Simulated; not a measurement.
# What BHLYP and PBE0 cost for CH3O2Se

CH3O2Se has 7 atoms, and is taken here with a charge of +1 and with spin multiplicity 1. A geometry optimisation at the PBE0/def2-SVP level (89 basis functions) finished in 14 s, on 2 threads of an AMD EPYC 7B13 (Zen 3). Every run below took under a minute.

Neighbour distances at the start: C–Se 1.83 Å, C–O 1.29 Å, Se–H 1.45 Å, O–H 0.98 Å. Geometry optimisations, computed with an electronic-structure code.

| Method | Basis | Energy (hartree) | Wall time | Hardware | Notes |
| --- | --- | --- | --- | --- | --- |
| BHLYP | def2-mTZVP (112 functions) | −2591.56503 | 16 s | 2 threads, Intel Xeon 6975P-C (Granite Rapids) | unrestricted |
| PBE0 | def2-SVP (89 functions) | −2590.70120 | 14 s | 2 threads, AMD EPYC 7B13 (Zen 3) |  |

No ratio is drawn from the two times, since the runs differ in hardware and settings.

The PBE0/def2-SVP run was launched with `dft run input.yaml --threads 2 --pin off --max-ram 3072MiB --backend cpu --events-out ev --progress --plain --runs-dir out`.

Each time is the wall time of a single run on a shared host, where other jobs can slow it. The program was a development build of December 2026, and later builds may differ in speed. Unless noted, its times include a search for a lower state from other starts. Results belong to these settings; their convergence is not shown here.
